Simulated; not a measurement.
# What PBE and CCSD(T) cost for Si2H4F

Si2H4F has 7 atoms, and is taken here with a charge of +1 and with spin multiplicity 1. A run at the CCSD(T)/def2-TZVPP level (171 basis functions) needed 17 s, on 2 threads of an Arm Neoverse V2. Every run below took under a minute.

Neighbour distances: Si–Si 2.27 Å, Si–H 1.48 to 1.76 Å, F–H 0.94 Å. No bond of normal length joins HF and Si2H3, which come within 2.12 Å. Single points, computed with an electronic-structure code. Settings: def2-TZVPP (171 functions). Each one ran with 2 threads of an Arm Neoverse V2.
- PBE-D4: 1.4 s; energy −680.55205 hartree
- r²SCAN-D4: 2.9 s; energy −680.84157 hartree
- B3LYP-D4: 1.9 s; energy −680.99522 hartree
- PBE0-D4: 1.8 s; energy −680.60287 hartree, HOMO–LUMO gap 4.79 eV
- ωB97M-V: 6.0 s; energy −680.86984 hartree
- CCSD(T) (11 frozen orbitals): 17 s; energy −679.89642 hartree, correlation energy −0.53689 hartree

With matching settings and hardware, r²SCAN-D4 took about 2.0 times as long as PBE-D4, ωB97M-V about 4.3 times and CCSD(T) about 12 times.

The CCSD(T) run was launched with `dft run in.yaml --threads 2 --pin off --events-out ev --progress --plain --max-ram 4352MiB`.

Each time is the wall time of a single run on a host shared with other jobs, which makes it rough. The times of the program are those of a development build of December 2026. Unless noted, its times include a search for a lower state from other starts. Results belong to these settings; their convergence is not shown here.
